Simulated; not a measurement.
How long does r²SCAN take for Si2NH3BrF?

Si2NH3BrF (SMILES N=[SiH][SiH](F)Br) has 8 atoms, and is taken here as neutral and with spin multiplicity 1. A run at the r²SCAN-D4/def2-SVP level (111 basis functions) took 3.6 s, on 2 threads of an Arm Neoverse N1. Every run below took under ten seconds.

Neighbour distances include: Si–Br 2.23 Å, Si–Si 2.29 Å, Si–F 1.62 Å, Si–N 1.61 Å. Single points, computed with an electronic-structure code. Hardware for each run: 2 threads of an Arm Neoverse N1.

Method     Basis                     Energy (hartree)  Wall time  Notes
r²SCAN-D4  def2-SVP (111 functions)  −3308.85313       3.6 s      no search from other starts
HF         STO-3G (49 functions)     −3269.37600       0.45 s

No cost ratio is given, since the runs differ in settings.

The r²SCAN-D4/def2-SVP run was launched with:
    dft run input.yaml --threads 2 --pin off --max-ram 4350MiB --events-out events.jsonl --progress --plain --runs-dir runs

Times are wall-clock times, each measured once on a host shared with other jobs, which makes it rough. The program was a development build of December 2026, and later builds may differ in speed. Unless noted, its times include a search for a lower state from other starts. The results hold for the settings shown, and need not be converged.
